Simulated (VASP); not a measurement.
What PBE and r²SCAN cost for Sr3Ga3Si3H3

The system is a slab of composition Sr3Ga3Si3H3. A run at the r²SCAN level (12 atoms, 4×4×1 shifted k mesh) needed 17 min in VASP, with 1 MPI rank on an Intel Xeon Platinum 8375C (Ice Lake).

Cell: 12 atoms, edges of 4.230, 4.186 and 26.533 Å, angles of 90°, 90° and 62.6°. Single point with forces and stress, computed with VASP 6.6.1. Settings: plane waves to 400 eV with PAW (Ga_d, H, Si, Sr_sv); a 4×4×1 k mesh; no spin polarisation. PBE took 5.7 min with 1 MPI rank on an Intel Xeon. Result: no gap, largest force 1.065 eV/Å.

The forces show that the atoms are well away from equilibrium.

Another structure of this composition: 12 atoms, edges of 4.251, 5.076 and 19.232 Å, angles of 90°. Single point with forces and stress, computed with VASP 6.6.1. Settings: plane waves to 440 eV with PAW (Ga_d, H, Si, Sr_sv); a 4×4×1 shifted k mesh; no spin polarisation. r²SCAN took 17 min with 1 MPI rank on an Intel Xeon Platinum 8375C (Ice Lake). Result: gap 0.32 eV, largest force 2.391 eV/Å.

The forces show that the atoms are well away from equilibrium. The time of r²SCAN includes a first step with PBE, which took 4.9 min.

Each step of the r²SCAN run was launched with:
    mpirun -np 1 vasp_std > vasp.out

Times are wall-clock times, each measured once on a host shared with other jobs, which makes it rough. Gaps lie between the cell's highest filled and lowest empty level on the k mesh. Results belong to these settings; their convergence is not shown here.
